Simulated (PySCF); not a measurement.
# CH4GeOS: results and run times by method

CH4GeOS (SMILES O=[CH][GeH2][SH]) has 8 atoms, and is taken here as neutral and with spin multiplicity 1. A run at the PBE0/def2-SVP level (98 basis functions) took 38 s in PySCF, on 1 thread of an Intel Xeon at 2.7 GHz.

Neighbour distances include: Ge–S 2.21 Å, Ge–C 2.02 Å, C–O 1.20 Å, Ge–H 1.51 Å. Single points with forces, run with PySCF 2.14.0. Each one ran with 1 thread of an Intel Xeon at 2.7 GHz.

| Method | Basis | Energy (hartree) | HOMO–LUMO gap (eV) | Dipole (D) | Wall time | Notes |
| --- | --- | --- | --- | --- | --- | --- |
| PBE | 6-31G (66 functions) | −2589.84767 | 2.68 | 1.03 | 30 s |  |
| TPSS | def2-TZVP (171 functions) | −2590.99998 | 3.06 | 1.02 | 2.7 min |  |
| HF | def2-SVP (98 functions) | −2587.47216 | 12.49 | 1.39 | 11 s |  |
| B3LYP | 6-31G* (92 functions) | −2590.68019 | 4.83 | 0.97 | 42 s | Cartesian functions |
| PBE0 | def2-SVP (98 functions) | −2589.91828 | 5.26 | 0.92 | 38 s |  |

With matching settings and hardware, PBE0/def2-SVP took about 3.6 times as long as HF/def2-SVP. No ratio to HF/def2-SVP is drawn for B3LYP/6-31G*, since the runs differ in settings.

The PBE0/def2-SVP run was launched with `OMP_NUM_THREADS=1 python input.py`.

Each time is the wall time of a single run on a shared host, where other jobs can slow it. Results belong to these settings; their convergence is not shown here.
